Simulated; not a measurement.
# C4H5ClSSi at 3 levels of theory: results, times and hardware

C4H5ClSSi (SMILES [SiH3]c1ccc(Cl)s1) has 12 atoms, and is taken here as neutral and with spin multiplicity 1. A run at the CCSD(T)/def2-SVP level (135 basis functions) took 23 s, on 2 threads of an Intel Xeon Platinum 8259CL (Cascade Lake).

Neighbour distances include: C–Cl 1.72 Å, C–S 1.74 to 1.75 Å, Si–C 1.87 Å, C–C 1.37 to 1.43 Å. Single points, run with an electronic-structure code. Hardware for each run: 2 threads of an Intel Xeon Platinum 8259CL (Cascade Lake).

| Method | Basis | Energy (hartree) | Correlation energy (hartree) | Wall time | Notes |
| --- | --- | --- | --- | --- | --- |
| MP2 | def2-TZVPP (320 functions) | −1301.53327 | −1.12240 | 19 s | 19 frozen orbitals |
| CCSD(T) | def2-SVP (135 functions) | −1300.82230 | −0.98465 | 23 s | 19 frozen orbitals |

No ratio is drawn from the two times, since the runs differ in settings.

Another geometry was used too. Neighbour distances include: C–Cl 1.71 Å, C–S 1.73 to 1.74 Å, Si–C 1.88 Å, C–C 1.36 to 1.41 Å. Single point, computed with an electronic-structure code. Settings: def2-SVP (135 functions); no search from other starts. r²SCAN-D4 took 3.6 s on 2 threads of an Intel Xeon Platinum 8259CL (Cascade Lake). Result: energy −1302.65634 hartree, HOMO–LUMO gap 4.33 eV.

The CCSD(T)/def2-SVP run was launched with `dft run input.yaml --threads 2 --pin off --max-ram 5220MiB --events-out events.jsonl --progress --plain --runs-dir runs`.

Times are wall-clock times, each measured once on a host shared with other jobs, which makes it rough. The program was a development build of December 2026, and later builds may differ in speed. Unless noted, its times include a search for a lower state from other starts. Results belong to these settings; their convergence is not shown here.
